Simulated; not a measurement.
# Timings for SnH3O2: PBE, CCSD(T) and more

SnH3O2 (SMILES [O-][SnH2][OH]) has 6 atoms, and is taken here with a charge of −1 and with spin multiplicity 1. A run at the CCSD(T)/def2-TZVPPD level (187 basis functions) took 1.9 min, on 2 threads of an Arm Neoverse V2. Every run below took under five minutes.

Neighbour distances: Sn–O 1.87 to 2.03 Å, Sn–H 1.75 Å, O–H 0.96 Å. Single points, run with an electronic-structure code. Settings: def2-TZVPPD (187 functions); core potential. Hardware for each run: 2 threads of an Arm Neoverse V2.

| Method | Energy (hartree) | Correlation energy (hartree) | HOMO–LUMO gap (eV) | Wall time | Notes |
| --- | --- | --- | --- | --- | --- |
| PBE-D4 | −366.50529 | – | – | 2.2 s |  |
| r²SCAN-D4 | −366.66771 | – | – | 4.7 s |  |
| B3LYP-D4 | −366.74481 | – | – | 3.5 s |  |
| PBE0-D4 | −366.50077 | – | 5.14 | 3.2 s |  |
| ωB97M-V | −366.56003 | – | – | 10 s |  |
| CCSD(T) | −365.77021 | −0.88196 | – | 1.9 min | 6 frozen orbitals |

With matching settings and hardware, r²SCAN-D4 took about 2.1 times as long as PBE-D4, ωB97M-V about 4.5 times and CCSD(T) about 52 times.

The CCSD(T) run was launched with `dft run in.yaml --threads 2 --pin off --events-out ev --progress --plain --max-ram 4352MiB`.

Each time is the wall time of a single run on a shared host, where other jobs can slow it. The times of the program are those of a development build of December 2026. Unless noted, its times include a search for a lower state from other starts. The results hold for the settings shown, and need not be converged.
